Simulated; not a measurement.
The cost of calculations on C3H9AlO3

C3H9AlO3 (SMILES CC(CO)[O][AlH][OH]) has 16 atoms, and is taken here as neutral and with spin multiplicity 1. A run at the r²SCAN-D4/def2-SVP level (147 basis functions) took 3.3 s, on 2 threads of an Arm Neoverse V2. Every run below took under ten seconds.

Neighbour distances include: Al–O 1.64 to 1.65 Å, C–O 1.40 Å, C–C 1.52 to 1.54 Å, Al–H 1.50 Å. Single points, computed with an electronic-structure code. Hardware for each run: 2 threads of an Arm Neoverse V2.

Method     Basis                     Energy (hartree)  HOMO–LUMO gap (eV)  Wall time  Notes
r²SCAN-D4  def2-SVP (147 functions)  −587.37110        5.85                3.3 s      no search from other starts
HF         STO-3G (48 functions)     −578.01966        –                   0.26 s

No ratio is drawn from the two times, since the runs differ in settings.

The r²SCAN-D4/def2-SVP run was launched with:
    dft run input.yaml --threads 2 --pin off --max-ram 6090MiB --events-out events.jsonl --progress --plain --runs-dir runs

Each time is the wall time of a single run on a shared host, where other jobs can slow it. The program was a development build of December 2026, and later builds may differ in speed. Unless noted, its times include a search for a lower state from other starts. Results belong to these settings; their convergence is not shown here.
